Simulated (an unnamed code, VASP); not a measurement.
# The cost of calculations on Ge2P

The system is a crystal of composition Ge2P. A relaxation of cell and atoms at the r²SCAN level (3 atoms, 6×6×6 k mesh) took 28 s in the unnamed code, on 1 thread of an Arm Neoverse V1.

Starting cell: 3 atoms, space group Fm-3m, edges of 3.636 Å, angles of 60°, 11.33 Å³ per atom. Relaxation of cell and atoms, run with the unnamed code. Settings: plane waves to 500 eV with PAW; a 6×6×6 k mesh; no spin polarisation. r²SCAN took 28 s on 1 thread of an Arm Neoverse V1. Result: relaxed volume 19.87 Å³/atom, no gap.

Starting cell: 6 atoms, space group P-1, edges of 3.931, 4.870 and 7.041 Å, angles of 102°, 91.4° and 113.7°, 19.97 Å³ per atom. Relaxation of cell and atoms, computed with VASP 6.6.1. Settings: plane waves to 500 eV with PAW (Ge_d, P); a 6×4×4 k mesh; no spin polarisation; PBE. Result: relaxed volume 19.74 Å³/atom, no gap.

The r²SCAN run was launched with `dft run input.yaml --threads 1 --pin off --max-ram 2560MiB --backend cpu --events-out ev --progress --plain --runs-dir out`.

Each time is the wall time of a single run on a shared host, where other jobs can slow it. The unnamed code was a development build of December 2026, and later builds may differ in speed. The results hold for the settings shown, and need not be converged.
